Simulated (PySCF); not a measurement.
# The cost of calculations on C8H10N2O2

C8H10N2O2 (SMILES CNc1ccc([N+](=O)[O-])cc1C) has 22 atoms, and is taken here as neutral and with spin multiplicity 1. An NMR calculation at the B3LYP/pcSseg-1 level (254 basis functions) finished in 85 s in PySCF, on 1 thread of an AMD EPYC 9R14 (Zen 4). Every run below took under five minutes.

Neighbour distances include: N–O 1.22 Å, C–N 1.36 to 1.44 Å, C–C 1.37 to 1.50 Å, N–H 1.00 Å. NMR calculations, computed with PySCF 2.14.0 (with in-house routines). Settings: pcSseg-1 (254 functions); density fitting. Hardware for each run: 1 thread of an AMD EPYC 9R14 (Zen 4).

| Method | Mean C shielding (ppm) | Mean H shielding (ppm) | HOMO–LUMO gap (eV) | Wall time |
| --- | --- | --- | --- | --- |
| PBE | 78.8 | 27.35 | 2.77 | 2.1 min |
| B3LYP | 75.3 | 27.52 | 4.12 | 85 s |
| PBE0 | 81.2 | 27.37 | 4.50 | 79 s |

No ratio to PBE is drawn for B3LYP or PBE0, because of possibly different loads on the hosts. A busy host probably lengthened the runs of PBE, B3LYP and PBE0.

Times are wall-clock times, each measured once on a host shared with other jobs, which makes it rough. The results hold for the settings shown, and need not be converged.
